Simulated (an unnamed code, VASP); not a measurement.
# What r²SCAN cost for PdTeI2

The system is a crystal of composition PdTeI2. A relaxation of cell and atoms at the r²SCAN+rVV10 level (4 atoms, 6×6×4 k mesh) finished in 19 min in VASP, with 1 MPI rank on an Intel Xeon.

Starting cell: 4 atoms, space group P4/mmm, edges of 4.389, 4.389 and 5.865 Å, angles of 90°, 28.24 Å³ per atom. Relaxation of cell and atoms, computed with VASP 6.6.1. Settings: plane waves to 550 eV with PAW (I, Pd, Te); a 6×6×4 k mesh; no spin polarisation. r²SCAN+rVV10 took 19 min with 1 MPI rank on an Intel Xeon. Result: relaxed volume 29.58 Å³/atom, no gap.

The time of r²SCAN+rVV10 includes a first relaxation with PBE, which took 4.6 min.

Starting cell: 4 atoms, space group P4/mmm, edges of 4.735, 4.735 and 6.316 Å, angles of 90°, 35.40 Å³ per atom. Relaxation of cell and atoms, computed with the unnamed code. Settings: plane waves to 420 eV with PAW; a 4×4×4 k mesh; no spin polarisation; PBEsol. Result: relaxed volume 28.24 Å³/atom, no gap.

Each step of the r²SCAN+rVV10 run was launched with `mpirun -np 1 vasp_std > vasp.out`.

Times are wall-clock times, each measured once on a shared host, where other jobs can slow it. Results belong to these settings; their convergence is not shown here.
